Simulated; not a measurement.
# What MP2 and CCSD(T) cost for C4H6F2Si

C4H6F2Si has 13 atoms, and is taken here as neutral and with spin multiplicity 1. A run at the CCSD(T)/def2-SVP level (132 basis functions) finished in 21 s, on 4 threads of an Arm Neoverse V1.

Neighbour distances include: Si–F 1.63 Å, Si–C 1.85 to 2.30 Å, C–F 1.39 Å, C–C 1.35 to 1.52 Å. Single points, computed with an electronic-structure code. Each one ran with 4 threads of an Arm Neoverse V1.
- MP2 (def2-TZVPP, 312 functions; 11 frozen orbitals): 7.2 s; energy −644.21960 hartree, correlation energy −1.26118 hartree
- CCSD(T) (def2-SVP, 132 functions; 11 frozen orbitals): 21 s; energy −643.49968 hartree, correlation energy −1.07575 hartree

No cost ratio is given, since the runs differ in settings.

The CCSD(T)/def2-SVP run was launched with `dft run input.yaml --threads 4 --pin off --max-ram 7830MiB --events-out events.jsonl --progress --plain --runs-dir runs`.

Each time is the wall time of a single run on a host shared with other jobs, which makes it rough. The program was a development build of December 2026, and later builds may differ in speed. Unless noted, its times include a search for a lower state from other starts. The results hold for the settings shown, and need not be converged.
